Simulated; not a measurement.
# What PBE and r²SCAN cost for BaY2ZnO5

The system is a periodic cell of composition BaY2ZnO5. A relaxation of cell and atoms at the r²SCAN level (36 atoms, 2×4×4 k mesh) needed 6.1 min, on 8 threads of an Arm Neoverse V2. Every run below took under ten minutes.

Starting cell: 36 atoms, space group Pnma, edges of 12.408, 5.745 and 7.139 Å, angles of 90°, 14.14 Å³ per atom. Relaxations of cell and atoms, computed with an electronic-structure code. Settings: a 2×4×4 k mesh; no spin polarisation. Each run used 8 threads of an Arm Neoverse V2.

| Method | Basis | Relaxed volume (Å³/atom) | Gap (eV) | Wall time |
| --- | --- | --- | --- | --- |
| PBE-D3(BJ) | PAW, 420 eV | 13.82 | 3.18 | 4.0 min |
| PBEsol | PAW, 420 eV | 13.55 | 3.11 | 4.1 min |
| r²SCAN | PAW, 500 eV | 13.83 | 3.67 | 6.1 min |

No ratio to PBE-D3(BJ) is drawn for r²SCAN, since the runs differ in settings.

The r²SCAN run was launched with `dft run input.yaml --threads 8 --pin off --max-ram 22528MiB --backend cpu --events-out ev --progress --plain --runs-dir out`.

Each time is the wall time of a single run on a shared host, where other jobs can slow it. The program was a development build of December 2026, and later builds may differ in speed. Gaps are read on the k mesh, which can miss the band edges. The results hold for the settings shown, and need not be converged.
